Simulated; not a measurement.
Ta3Bi2I3: results and run times by method

The system is a crystal of composition Ta3Bi2I3. A run at the r²SCAN level (8 atoms, 8×8×4 k mesh) needed 2.3 min, on 1 thread of an Intel Xeon Platinum 8259CL (Cascade Lake). Every run below took under five minutes.

Cell: 8 atoms, space group P4mm, edges of 4.729, 4.729 and 11.957 Å, angles of 90°, 33.42 Å³ per atom. Single points with forces and stress, run with an electronic-structure code. Settings: no spin polarisation. Hardware for each run: 1 thread of an Intel Xeon Platinum 8259CL (Cascade Lake).

Method  Basis        k mesh  Gap (eV)  Pressure (GPa)  Largest force (eV/Å)  Wall time
PBE     PAW, 420 eV  6×6×2   none      0.0             0.045                 27 s
r²SCAN  PAW, 500 eV  8×8×4   none      −0.6            0.177                 2.3 min

No ratio is drawn from the two times, since the runs differ in settings.

The r²SCAN run was launched with:
    dft run input.yaml --threads 1 --pin off --max-ram 2560MiB --backend cpu --events-out ev --progress --plain --runs-dir out

Each time is the wall time of a single run on a host shared with other jobs, which makes it rough. The times of the program are those of a development build of December 2026. Results belong to these settings; their convergence is not shown here.
